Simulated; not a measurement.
# Timings for NbZn3: PBE, r²SCAN and more

The system is a crystal of composition NbZn3. A relaxation of cell and atoms at the r²SCAN level (4 atoms, 10×10×10 k mesh) needed 57 s, on 1 thread of an Arm Neoverse V2. Every run below took under five minutes.

Starting cell: 4 atoms, space group Pm-3m, edges of 3.934 Å, angles of 90°, 15.22 Å³ per atom. Relaxations of cell and atoms, computed with an electronic-structure code. Settings: no spin polarisation.
- PBE (plane waves to 420 eV with PAW; 10×10×10 mesh; also fields on a grid): 53 s on 1 thread of an Arm Neoverse N1; relaxed volume 15.26 Å³/atom, no gap
- PBEsol (plane waves to 420 eV with PAW; 10×10×10 mesh; also fields on a grid): 62 s on 1 thread of an Arm Neoverse N1; relaxed volume 14.58 Å³/atom, no gap
- r²SCAN (plane waves to 500 eV with PAW; 10×10×10 mesh): 57 s on 1 thread of an Arm Neoverse V2; relaxed volume 14.85 Å³/atom, no gap
- r²SCAN (plane waves to 500 eV with PAW; 12×12×12 mesh; also fields on a grid): 95 s on 1 thread of an Arm Neoverse V2; relaxed volume 14.84 Å³/atom, no gap

No ratio to PBE is drawn for r²SCAN (10×10×10 mesh) or r²SCAN (12×12×12 mesh), since the runs differ in hardware and settings.

The r²SCAN (10×10×10 mesh) run was launched with `dft run input.yaml --threads 1 --pin off --max-ram 2560MiB --backend cpu --events-out ev --progress --plain --runs-dir out`.

Times are wall-clock times, each measured once on a shared host, where other jobs can slow it. The times of the program are those of a development build of December 2026. Results belong to these settings; their convergence is not shown here.
